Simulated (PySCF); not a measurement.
# The cost of calculations on C5H9N

C5H9N (SMILES C=CCN1CC1) has 15 atoms, and is taken here as neutral and with spin multiplicity 1. An NMR calculation at the PBE0/cc-pVDZ level (129 basis functions) needed 8.6 s in PySCF, on 1 thread of an Arm Neoverse V2. Every run below took under a minute.

Neighbour distances: C–N 1.44 to 1.45 Å, C–C 1.32 to 1.50 Å, C–H 1.08 to 1.10 Å. NMR calculations, computed with PySCF 2.14.0 (with in-house routines). Settings: density fitting. Hardware for each run: 1 thread of an Arm Neoverse V2.
- PBE0 (cc-pVDZ, 129 functions): 8.6 s; mean C shielding 124.7 ppm, mean H shielding 28.72 ppm, HOMO–LUMO gap 7.20 eV
- X3LYP (aug-cc-pVDZ, 219 functions): 19 s; mean C shielding 120.2 ppm, mean H shielding 28.75 ppm, HOMO–LUMO gap 6.47 eV

No cost ratio is given, since the runs differ in settings.

Times are wall-clock times, each measured once on a shared host, where other jobs can slow it. Results belong to these settings; their convergence is not shown here.
